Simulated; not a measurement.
CH4Cl2O2Si: results and run times by method

CH4Cl2O2Si (SMILES CO[Si](O)(Cl)Cl) has 10 atoms, and is taken here as neutral and with spin multiplicity 1. A run at the CCSD(T)/def2-TZVPP level (275 basis functions) took 3.3 s, on one NVIDIA H100 GPU and 2 threads of an AMD EPYC 7R13 (Zen 3). Every run below took under ten seconds.

Neighbour distances include: Si–Cl 2.03 to 2.04 Å, Si–O 1.61 to 1.62 Å, C–O 1.41 Å, O–H 0.96 Å. Single points, computed with an electronic-structure code. Each one ran with one NVIDIA H100 GPU and 2 threads of an AMD EPYC 7R13 (Zen 3).

Method     Basis                       Energy (hartree)  Correlation energy (hartree)  HOMO–LUMO gap (eV)  Dipole (D)  Wall time  Notes
PBE-D4     def2-TZVPP (275 functions)  −1400.45104       –                             6.75                2.05        1.8 s      also forces
r²SCAN-D4  def2-TZVPP (275 functions)  −1401.00629       –                             7.69                2.12        2.0 s      also forces
B3LYP-D4   def2-TZVPP (275 functions)  −1401.24858       –                             8.69                2.12        2.1 s      also forces
PBE0-D4    def2-TZVPP (275 functions)  −1400.55976       –                             9.30                –           1.7 s
ωB97X-V    def2-TZVPP (275 functions)  −1400.94032       –                             13.81               –           2.1 s
B2PLYP     def2-TZVPP (275 functions)  −1400.67476       –                             –                   –           2.0 s      18 frozen orbitals
MP2        def2-QZVPP (501 functions)  −1399.47397       −1.23682                      –                   –           2.8 s      18 frozen orbitals
CCSD(T)    def2-TZVPP (275 functions)  −1399.42392       −1.23106                      –                   –           3.3 s      18 frozen orbitals

No ratio to PBE-D4/def2-TZVPP is drawn for the higher levels, because of different settings or a GPU on a shared host.

The CCSD(T)/def2-TZVPP run was launched with:
    dft run in.yaml --threads 2 --pin off --events-out ev --progress --plain --max-ram 31744MiB --backend cuda --devices 0, --max-vram 18GiB

Times are wall-clock times, each measured once on a host shared with other jobs, which makes it rough. Other jobs may have used the GPU too. The program was a development build of December 2026, and later builds may differ in speed. Unless noted, its times include a search for a lower state from other starts. Results belong to these settings; their convergence is not shown here.
